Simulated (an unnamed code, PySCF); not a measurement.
Timings for C3H4N2: CCSD(T) and more

C3H4N2 (SMILES C=C(N)C#N) has 9 atoms, and is taken here as neutral and with spin multiplicity 1. A run at the CCSD(T)/def2-TZVPP level (211 basis functions) needed 88 s in the unnamed code, on 2 threads of an Arm Neoverse V2.

Neighbour distances: C–N 1.15 to 1.38 Å, C–C 1.34 to 1.44 Å, N–H 1.01 Å, C–H 1.08 Å. Single points, computed with the unnamed code. Hardware for each run: 2 threads of an Arm Neoverse V2.

Method      Basis                       Energy (hartree)  Correlation energy (hartree)  HOMO–LUMO gap (eV)  Dipole (D)  Wall time  Notes
BLYP-D4     def2-TZVPP (211 functions)  −226.22461        –                             3.84                –           2.1 s
revPBE-D4   def2-TZVPP (211 functions)  −226.23979        –                             3.87                –           1.9 s
B97M-V      def2-TZVPP (211 functions)  −226.26456        –                             4.33                –           9.0 s
r²SCAN-D4   def2-TZVPP (211 functions)  −226.14893        –                             4.20                4.23        4.5 s      also forces
HSE06-D4    def2-TZVPP (211 functions)  −226.00074        –                             5.14                –           2.8 s
PBE0-D4     def2-TZVPP (211 functions)  −226.01306        –                             5.92                –           2.4 s
r²SCAN0-D4  def2-TZVPP (211 functions)  −226.11530        –                             6.15                –           4.4 s
PBE-QIDH    def2-TZVPP (211 functions)  −225.97006        –                             –                   –           5.5 s      5 frozen orbitals
MP2         def2-QZVPP (405 functions)  −225.81921        −0.92302                      –                   –           23 s       5 frozen orbitals
RPA@PBE     def2-TZVPP (211 functions)  −226.19760        −1.35969                      –                   –           5.5 s      5 frozen orbitals
CCSD(T)     def2-TZVPP (211 functions)  −225.81330        −0.92677                      –                   –           88 s       5 frozen orbitals

With matching settings and hardware, PBE-QIDH/def2-TZVPP took about 2.7 times as long as BLYP-D4/def2-TZVPP, RPA@PBE/def2-TZVPP about 2.7 times and CCSD(T)/def2-TZVPP about 43 times. No ratio to BLYP-D4/def2-TZVPP is drawn for r²SCAN-D4/def2-TZVPP or MP2/def2-QZVPP, since the runs differ in settings.

Neighbour distances: C–N 1.15 to 1.38 Å, C–C 1.34 to 1.44 Å, N–H 1.01 Å, C–H 1.08 Å. Single points, run with PySCF 2.14.0. Each one ran with 1 thread of an Arm Neoverse V1.

Method  Basis                    Energy (hartree)  Correlation energy (hartree)  HOMO–LUMO gap (eV)  Dipole (D)  Notes
PBE     def2-SVP (90 functions)  −225.74231        –                             3.88                3.99        also forces
HF      def2-SVP (90 functions)  −224.62555        –                             12.45               4.14        also forces
B3LYP   def2-SVP (90 functions)  −226.01997        –                             5.56                3.99        also forces
CCSD    pcseg-1 (90 functions)   −225.47743        −0.74145                      –                   –           5 frozen orbitals

The CCSD(T)/def2-TZVPP run was launched with:
    dft run in.yaml --threads 2 --pin off --events-out ev --progress --plain --max-ram 4352MiB

Times are wall-clock times, each measured once on a host shared with other jobs, which makes it rough. The unnamed code was a development build of December 2026, and later builds may differ in speed. Unless noted, its times include a search for a lower state from other starts. The results hold for the settings shown, and need not be converged.
